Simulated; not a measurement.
How long does CCSD(T) take for Ga2Sb2?

Ga2Sb2 has 4 atoms, and is taken here with a charge of +1 and with spin multiplicity 4, which need not be its ground state. A run at the CCSD(T)/def2-SVP level (116 basis functions) took 57 s, on 4 threads of an Arm Neoverse V2, building on an earlier run.

Neighbour distances: Sb–Sb 3.11 Å, Ga–Sb 2.82 Å. Single points, run with an electronic-structure code. Settings: unrestricted; no search from other starts. Each run used 4 threads of an Arm Neoverse V2.

Method     Basis                      Energy (hartree)  Correlation energy (hartree)  Wall time  Notes
LDA        def2-TZVP (196 functions)  −4323.24672       –                             4.7 s      core potential; started from an earlier run
PBE-D4     def2-TZVP (196 functions)  −4329.44961       –                             7.0 s      core potential; started from an earlier run
B97M-V     def2-TZVP (196 functions)  −4329.25800       –                             19 s       core potential; started from an earlier run
r²SCAN-D4  def2-TZVP (196 functions)  −4330.18285       –                             13 s       core potential; started from an earlier run
HF         STO-3G (90 functions)      −16304.64734      –                             17 s
PBE0-D4    def2-TZVP (196 functions)  −4329.53404       –                             12 s       core potential; started from an earlier run
MP2        def2-TZVP (196 functions)  −4325.89181       −1.03882                      18 s       26 frozen orbitals; core potential; started from an earlier run
CCSD(T)    def2-SVP (116 functions)   −4324.94425       −0.60499                      57 s       26 frozen orbitals; core potential; started from an earlier run

No ratio to PBE-D4/def2-TZVP is drawn for the higher levels, because of different settings or a start from an earlier run. ⟨S²⟩ of the unrestricted determinant reaches 4.43, against 3.75 for a pure spin state.

The CCSD(T)/def2-SVP run was launched with:
    dft run in.yaml --threads 4 --pin off --events-out ev --progress --plain --max-ram 4787MiB

Times are wall-clock times, each measured once on a shared host, where other jobs can slow it. The program was a development build of December 2026, and later builds may differ in speed. Results belong to these settings; their convergence is not shown here.
